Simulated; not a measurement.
# The cost of calculations on Rh5

Rh5 has 5 atoms, and is taken here with a charge of +1 and with spin multiplicity 1. A run at the MP2/def2-TZVP level (200 basis functions) needed 76 s, on 4 threads of an Arm Neoverse V1, building on an earlier run. Every run below took under five minutes.

Neighbour distances: Rh–Rh 2.43 to 2.50 Å. Single points, computed with an electronic-structure code. Settings: no search from other starts. Each run used 4 threads of an Arm Neoverse V1.

| Method | Basis | Energy (hartree) | Correlation energy (hartree) | HOMO–LUMO gap (eV) | Wall time | Notes |
| --- | --- | --- | --- | --- | --- | --- |
| PBE-D4 | def2-TZVP (200 functions) | −552.78302 | – | – | 16 s | core potential; started from an earlier run; also forces |
| revPBE-D4 | def2-TZVP (200 functions) | −552.97492 | – | – | 15 s | core potential; started from an earlier run |
| B97M-V | def2-TZVP (200 functions) | −552.52693 | – | – | 84 s | core potential; started from an earlier run |
| r²SCAN-D4 | def2-TZVP (200 functions) | −552.80746 | – | – | 34 s | core potential; started from an earlier run |
| HF | STO-3G (135 functions) | −23198.30350 | – | 6.49 | 53 s |  |
| HSE06-D4 | def2-TZVP (200 functions) | −552.46523 | – | 0.78 | 25 s | core potential; started from an earlier run |
| PBE0-D4 | def2-TZVP (200 functions) | −552.46468 | – | 1.54 | 30 s | core potential; started from an earlier run |
| MP2 | def2-TZVP (200 functions) | −550.68834 | −2.57028 | – | 76 s | no frozen orbitals; core potential; started from an earlier run |

No ratio to PBE-D4/def2-TZVP is drawn for the higher levels, since the runs differ in settings.

The MP2/def2-TZVP run was launched with `dft run in.yaml --threads 4 --pin off --events-out ev --progress --plain --max-ram 4787MiB`.

Times are wall-clock times, each measured once on a host shared with other jobs, which makes it rough. The times of the program are those of a development build of December 2026. Results belong to these settings; their convergence is not shown here.
